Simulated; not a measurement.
ZrZnO3 at 3 levels of theory: results, times and hardware

The system is a crystal of composition ZrZnO3. A run at the HSE06 level (5 atoms, 4×4×4 k mesh) finished in 14 s, on 4 threads of an Arm Neoverse V1. Every run below took under a minute.

Cell: 5 atoms, space group Pm-3m, edges of 4.080 Å, angles of 90°, 13.59 Å³ per atom. Single points with forces and stress, run with an electronic-structure code. Settings: no spin polarisation.

Method  Basis        k mesh  Gap (eV)  Pressure (GPa)  Wall time  Hardware                    Notes
PBE     PAW, 420 eV  4×4×4   none      3.8             0.64 s     4 threads, Arm Neoverse V1
r²SCAN  PAW, 500 eV  6×6×6   none      0.0             3.0 s      2 threads, Arm Neoverse V2
HSE06   PAW, 420 eV  4×4×4   none      −1.5            14 s       4 threads, Arm Neoverse V1  also fields on a grid

No ratio to PBE is drawn for r²SCAN or HSE06, since the runs differ in hardware or settings.

The HSE06 run was launched with:
    dft run input.yaml --threads 4 --pin off --max-ram 4608MiB --backend cpu --events-out ev --progress --plain --runs-dir out

Each time is the wall time of a single run on a shared host, where other jobs can slow it. The program was a development build of December 2026, and later builds may differ in speed. The results hold for the settings shown, and need not be converged.
